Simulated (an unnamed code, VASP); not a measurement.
# The cost of calculations on K3LuF6

The system is a crystal of composition K3LuF6. A relaxation of cell and atoms at the r²SCAN+rVV10 level (10 atoms, 4×4×4 k mesh) needed 98 min in VASP, with 1 MPI rank on an AMD EPYC (Zen 5).

Starting cell: 10 atoms, space group Fm-3m, edges of 6.492 Å, angles of 60°, 19.34 Å³ per atom. Relaxation of cell and atoms, run with VASP 6.6.1. Settings: plane waves to 660 eV with PAW (F, K_sv, Lu); a 4×4×4 k mesh; no spin polarisation. r²SCAN+rVV10 took 98 min with 1 MPI rank on an AMD EPYC (Zen 5). Result: relaxed volume 19.02 Å³/atom, gap 5.35 eV.

The time of r²SCAN+rVV10 includes a first relaxation with PBE, which took 17 min.

Starting cell: 10 atoms, space group Fm-3m, edges of 6.575 Å, angles of 60°, 20.10 Å³ per atom. Relaxation of cell and atoms, run with the unnamed code. Settings: plane waves to 420 eV with PAW; a 4×4×4 k mesh; no spin polarisation; PBEsol. Result: relaxed volume 19.34 Å³/atom, gap 4.83 eV.

Each step of the r²SCAN+rVV10 run was launched with `mpirun -np 1 vasp_std > vasp.out`.

Times are wall-clock times, each measured once on a host shared with other jobs, which makes it rough. The unnamed code was a development build of December 2026. Gaps are read on the k mesh, which can miss the band edges. The results hold for the settings shown, and need not be converged.
